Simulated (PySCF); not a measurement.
# The cost of calculations on C7H13N2

C7H13N2 (SMILES C=CC(C)(C)[N-]N=CC) has 22 atoms, and is taken here with a charge of −1 and with spin multiplicity 1. A run at the PBE0-D3(BJ)/ma-def2-SVP level (227 basis functions) needed 30 s in PySCF, on 1 thread of an Arm Neoverse N1. Every run below took under a minute.

Neighbour distances: N–N 1.31 Å, C–N 1.31 to 1.46 Å, C–C 1.34 to 1.55 Å, C–H 1.09 to 1.11 Å. Single points, run with PySCF 2.14.0 (with in-house routines). Settings: density fitting. Hardware for each run: 1 thread of an Arm Neoverse N1.
- BHandHLYP (6-31+G*, 188 functions): 21 s; energy −383.76422 hartree, HOMO–LUMO gap 4.33 eV
- PBE0-D3(BJ) (ma-def2-SVP, 227 functions): 30 s; energy −383.30582 hartree, HOMO–LUMO gap 2.99 eV

No ratio is drawn from the two times, since the runs differ in settings. The highest filled level lies above zero in at least one run, where the extra charge is then held only by the finite basis.

Times are wall-clock times, each measured once on a shared host, where other jobs can slow it. Results belong to these settings; their convergence is not shown here.
